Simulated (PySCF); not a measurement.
C7H12Ge: results and run times by method

C7H12Ge (SMILES C=C[CH2][GeH]1[CH2]C=C[CH2]1) has 20 atoms, and is taken here as neutral and with spin multiplicity 1. An NMR calculation at the PBE0/pcSseg-1 level (220 basis functions) needed 42 s in PySCF, on 1 thread of an Arm Neoverse V2. Every run below took under a minute.

Neighbour distances: Ge–C 1.97 Å, C–C 1.34 to 1.50 Å, Ge–H 1.54 Å, C–H 1.09 to 1.10 Å. NMR calculations, run with PySCF 2.14.0 (with in-house routines). Settings: pcSseg-1 (220 functions); density fitting. Hardware for each run: 1 thread of an Arm Neoverse V2.

Method  Mean C shielding (ppm)  Mean H shielding (ppm)  HOMO–LUMO gap (eV)  Wall time  Notes
KT2     102.0                   27.61                   5.10                45 s
PBE0    98.3                    27.71                   7.16                42 s       also field gradients and fields on a grid

No ratio is drawn from the two times, since the runs differ in settings.

Times are wall-clock times, each measured once on a shared host, where other jobs can slow it. Results belong to these settings; their convergence is not shown here.
